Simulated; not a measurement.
# What HF and r²SCAN cost for CH6FGeNO

CH6FGeNO (SMILES OC[NH2+][GeH-][F]) has 11 atoms, and is taken here as neutral and with spin multiplicity 1. A run at the r²SCAN-D4/def2-SVP level (118 basis functions) finished in 5.4 s, on 2 threads of an AMD EPYC (Zen 3). Every run below took under ten seconds.

Neighbour distances include: Ge–F 1.84 Å, Ge–N 2.32 Å, C–O 1.40 Å, C–N 1.45 Å. Single points, run with an electronic-structure code. Each run used 2 threads of an AMD EPYC (Zen 3).

| Method | Basis | Energy (hartree) | Wall time | Notes |
| --- | --- | --- | --- | --- |
| r²SCAN-D4 | def2-SVP (118 functions) | −2347.94458 | 5.4 s | no search from other starts |
| HF | STO-3G (44 functions) | −2318.20301 | 1.5 s |  |

No ratio is drawn from the two times, since the runs differ in settings.

The r²SCAN-D4/def2-SVP run was launched with `dft run input.yaml --threads 2 --pin off --max-ram 4350MiB --events-out events.jsonl --progress --plain --runs-dir runs`.

Times are wall-clock times, each measured once on a shared host, where other jobs can slow it. The times of the program are those of a development build of December 2026. Unless noted, its times include a search for a lower state from other starts. Results belong to these settings; their convergence is not shown here.
